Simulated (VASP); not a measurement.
# Ge at 2 levels of theory: results, times and hardware

The system is a crystal of composition Ge. A run at the r²SCAN level (4 atoms, 10×10×4 k mesh) took 19 min in VASP, with 1 MPI rank on an Intel Xeon.

Starting cell: 4 atoms, space group C2, edges of 4.372, 4.372 and 5.645 Å, angles of 106.6°, 106.6° and 101.1°, 23.66 Å³ per atom. Relaxation of cell and atoms, computed with VASP 6.6.1. Settings: plane waves to 600 eV with PAW (Ge_d); a 4×4×4 k mesh; no spin polarisation. PBE took 51 min with 1 MPI rank on an Intel Xeon Platinum 8259CL (Cascade Lake). Result: relaxed volume 20.95 Å³/atom, no gap.

Another cell: 4 atoms, space group C2/c, edges of 3.793, 3.793 and 8.624 Å, angles of 90°, 90° and 61.6°, 27.29 Å³ per atom. Single point with forces and stress, computed with VASP 6.6.1. Settings: plane waves to 550 eV with PAW (Ge_d); a 10×10×4 k mesh; no spin polarisation. r²SCAN took 19 min with 1 MPI rank on an Intel Xeon. Result: no gap, pressure 21.2 GPa, largest force 15.565 eV/Å.

The forces show that the atoms are well away from equilibrium. The time of r²SCAN includes a first step with PBE, which took 4.8 min.

Each step of the r²SCAN run was launched with `mpirun -np 1 vasp_std > vasp.out`.

Times are wall-clock times, each measured once on a host shared with other jobs, which makes it rough. Results belong to these settings; their convergence is not shown here.
